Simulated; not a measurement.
# How long does CCSD(T) take for C4H6O2?

C4H6O2 (SMILES CC(=O)CC=O) has 12 atoms, and is taken here as neutral and with spin multiplicity 1. A run at the CCSD(T)/def2-TZVPP level (270 basis functions) finished in 67 s, on 4 threads of an Intel Xeon 6975P-C (Granite Rapids). Every run below took under five minutes.

Neighbour distances: C–O 1.20 Å, C–C 1.50 to 1.52 Å, C–H 1.09 to 1.11 Å. Single points, computed with an electronic-structure code. Each one ran with 4 threads of an Intel Xeon 6975P-C (Granite Rapids).

| Method | Basis | Energy (hartree) | Correlation energy (hartree) | HOMO–LUMO gap (eV) | Dipole (D) | Wall time | Notes |
| --- | --- | --- | --- | --- | --- | --- | --- |
| LDA | def2-TZVPP (270 functions) | −304.06960 | – | 3.37 | – | 0.95 s |  |
| revPBE-D4 | def2-TZVPP (270 functions) | −306.53323 | – | 3.50 | – | 1.4 s |  |
| B97M-V | def2-TZVPP (270 functions) | −306.55379 | – | 4.25 | – | 4.2 s |  |
| r²SCAN-D4 | def2-TZVPP (270 functions) | −306.42801 | – | 3.98 | 2.54 | 2.6 s | also forces |
| HSE06-D4 | def2-TZVPP (270 functions) | −306.23337 | – | 5.38 | – | 1.8 s |  |
| LC-ωPBE | def2-TZVPP (270 functions) | −306.39726 | – | 11.39 | – | 1.5 s |  |
| PBE0-D4 | def2-TZVPP (270 functions) | −306.24962 | – | 6.17 | – | 1.9 s |  |
| B2PLYP | def2-TZVPP (270 functions) | −306.35668 | – | – | – | 3.5 s | 6 frozen orbitals |
| MP2 | def2-QZVPP (522 functions) | −306.00663 | −1.18712 | – | – | 18 s | 6 frozen orbitals |
| RPA@PBE | def2-TZVPP (270 functions) | −306.49649 | −1.76084 | – | – | 3.2 s | 6 frozen orbitals |
| CCSD(T) | def2-TZVPP (270 functions) | −305.99350 | −1.18789 | – | – | 67 s | 6 frozen orbitals |

With matching settings and hardware, B2PLYP/def2-TZVPP took about 2.6 times as long as revPBE-D4/def2-TZVPP, RPA@PBE/def2-TZVPP about 2.4 times and CCSD(T)/def2-TZVPP about 49 times. No ratio to revPBE-D4/def2-TZVPP is drawn for r²SCAN-D4/def2-TZVPP or MP2/def2-QZVPP, since the runs differ in settings.

The CCSD(T)/def2-TZVPP run was launched with `dft run in.yaml --threads 4 --pin off --events-out ev --progress --plain --max-ram 10444MiB`.

Times are wall-clock times, each measured once on a shared host, where other jobs can slow it. The program was a development build of December 2026, and later builds may differ in speed. Unless noted, its times include a search for a lower state from other starts. The results hold for the settings shown, and need not be converged.
